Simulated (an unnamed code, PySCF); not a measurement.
# The cost of calculations on C5H7FO2S

C5H7FO2S (SMILES O=S1(=O)C=C(CF)CC1) has 16 atoms, and is taken here as neutral and with spin multiplicity 1.

Neighbour distances include: S–O 1.43 to 1.44 Å, C–S 1.79 to 1.83 Å, C–F 1.37 Å, C–C 1.32 to 1.52 Å. Single points, run with the unnamed code. Hardware for each run: 4 threads of an Arm Neoverse V1.
- r²SCAN-D4 (def2-SVP, 165 functions; no search from other starts): 2.9 s; energy −842.41791 hartree
- HF (STO-3G, 56 functions): 0.30 s; energy −829.58796 hartree

No cost ratio is given, since the runs differ in settings.

Neighbour distances include: S–O 1.43 to 1.44 Å, C–S 1.79 to 1.83 Å, C–F 1.37 Å, C–C 1.32 to 1.52 Å. NMR calculation with field gradients, computed with PySCF 2.14.0 (with in-house routines). Settings: pcSseg-1 (195 functions); density fitting; PBE0. Result: mean C shielding 94.8 ppm, mean H shielding 27.67 ppm, HOMO–LUMO gap 7.16 eV.

The r²SCAN-D4/def2-SVP run was launched with `dft run input.yaml --threads 4 --pin off --max-ram 7830MiB --events-out events.jsonl --progress --plain --runs-dir runs`.

Each time is the wall time of a single run on a host shared with other jobs, which makes it rough. The unnamed code was a development build of December 2026, and later builds may differ in speed. Unless noted, its times include a search for a lower state from other starts. The results hold for the settings shown, and need not be converged.
